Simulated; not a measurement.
The cost of calculations on C2H10AlNO2Si

C2H10AlNO2Si has 17 atoms, and is taken here as neutral and with spin multiplicity 1. A run at the CCSD(T)/def2-TZVPP level finished in 6.2 s, on one NVIDIA H100 GPU and 4 threads of an AMD EPYC 7R13 (Zen 3). Every run below took under a minute.

Neighbour distances include: Al–O 1.68 to 1.69 Å, Si–N 1.73 Å, Al–N 1.78 Å, C–O 1.38 to 1.39 Å. Single points, run with an electronic-structure code. Settings: def2-TZVPP.

Method     Energy (hartree)  Dipole (D)  Wall time  Hardware                                                 Notes
LDA        −815.11761        0.40        5.5 s      8 threads, Intel Xeon at 2.5 GHz (Skylake/Cascade Lake)  also forces
PBE-D4     −819.01088        0.40        7.4 s      8 threads, Intel Xeon at 2.5 GHz (Skylake/Cascade Lake)  also forces
B97M-V     −819.44902        0.49        20 s       8 threads, Intel Xeon at 2.5 GHz (Skylake/Cascade Lake)  also forces
r²SCAN-D4  −819.43254        0.41        12 s       8 threads, Intel Xeon at 2.5 GHz (Skylake/Cascade Lake)  also forces
B3LYP-D4   −819.71482        0.40        16 s       8 threads, Intel Xeon at 2.5 GHz (Skylake/Cascade Lake)  also forces
PBE0-D4    −819.08133        0.38        16 s       8 threads, Intel Xeon at 2.5 GHz (Skylake/Cascade Lake)  also forces
ωB97M-V    −819.48431        0.42        35 s       8 threads, Intel Xeon at 2.5 GHz (Skylake/Cascade Lake)  also forces
PBE-QIDH   −818.86524        –           25 s       8 threads, Intel Xeon at 2.5 GHz (Skylake/Cascade Lake)
MP2        −818.11633        –           16 s       8 threads, Intel Xeon at 2.5 GHz (Skylake/Cascade Lake)
CCSD(T)    −818.22027        –           6.2 s      1 × NVIDIA H100 + 4 threads, AMD EPYC 7R13 (Zen 3)

With matching settings and hardware, r²SCAN-D4 took about 1.6 times as long as PBE-D4, and ωB97M-V about 4.7 times. No ratio to PBE-D4 is drawn for PBE-QIDH, MP2 or CCSD(T), since the runs differ in hardware or settings.

The MP2 run was launched with:
    dft run input.yaml --threads 8 --pin off --max-ram 18432MiB --backend cpu --events-out ev --progress --plain --runs-dir out

Each time is the wall time of a single run on a shared host, where other jobs can slow it. Other jobs may have used the GPU too. The program was a development build of December 2026, and later builds may differ in speed. Unless noted, its times include a search for a lower state from other starts. The results hold for the settings shown, and need not be converged.
